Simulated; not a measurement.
# How long does CCSD(T) take for C2HBeF?

C2HBeF (SMILES [BeH][C]#CF) has 5 atoms, and is taken here as neutral and with spin multiplicity 1. A run at the CCSD(T)/def2-TZVPP level (126 basis functions) needed 8.1 s, on 1 thread of an Arm Neoverse V1. Every run below took under ten seconds.

Neighbour distances: C–F 1.27 Å, C–C 1.22 Å, Be–C 1.63 Å, Be–H 1.33 Å. Single points, run with an electronic-structure code. Each run used 1 thread of an Arm Neoverse V1.

| Method | Basis | Energy (hartree) | Correlation energy (hartree) | HOMO–LUMO gap (eV) | Dipole (D) | Wall time | Notes |
| --- | --- | --- | --- | --- | --- | --- | --- |
| PBE0 | def2-TZVPD (145 functions) | −191.16020 | – | 7.24 | 0.63 | 3.9 s | also forces |
| CCSD(T) | def2-TZVPP (126 functions) | −191.03241 | −0.65213 | – | – | 8.1 s | 3 frozen orbitals |

No cost ratio is given, since the runs differ in settings.

Another geometry was used too. Neighbour distances: C–F 1.29 Å, C–C 1.21 Å, Be–C 1.66 Å, Be–H 1.27 Å. Single point, run with an electronic-structure code. Settings: def2-SVP (56 functions); no search from other starts. r²SCAN-D4 took 1.1 s on 1 thread of an Arm Neoverse V1. Result: energy −191.05070 hartree.

The CCSD(T)/def2-TZVPP run was launched with `dft run input.yaml --threads 1 --pin off --max-ram 2610MiB --events-out events.jsonl --progress --plain --runs-dir runs`.

Times are wall-clock times, each measured once on a host shared with other jobs, which makes it rough. The program was a development build of December 2026, and later builds may differ in speed. Unless noted, its times include a search for a lower state from other starts. Results belong to these settings; their convergence is not shown here.
